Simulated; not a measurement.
# C5H4Cl3F at 2 levels of theory: results, times and hardware

C5H4Cl3F (SMILES CC1C(Cl)=C1C(F)(Cl)Cl) has 13 atoms, and is taken here as neutral and with spin multiplicity 1. A run at the r²SCAN-D4/def2-SVP level (158 basis functions) took 2.0 s, on 4 threads of an Arm Neoverse V2.

Neighbour distances: C–Cl 1.66 to 1.81 Å, C–F 1.35 Å, C–C 1.31 to 1.52 Å, C–H 1.09 Å. Single points, computed with an electronic-structure code. Each run used 4 threads of an Arm Neoverse V2.
- r²SCAN-D4 (def2-SVP, 158 functions; no search from other starts): 2.0 s; energy −1672.39293 hartree
- HF (STO-3G, 61 functions): 0.26 s; energy −1651.00711 hartree

No cost ratio is given, since the runs differ in settings.

The r²SCAN-D4/def2-SVP run was launched with `dft run input.yaml --threads 4 --pin off --max-ram 7830MiB --events-out events.jsonl --progress --plain --runs-dir runs`.

Each time is the wall time of a single run on a shared host, where other jobs can slow it. The program was a development build of December 2026, and later builds may differ in speed. Unless noted, its times include a search for a lower state from other starts. Results belong to these settings; their convergence is not shown here.
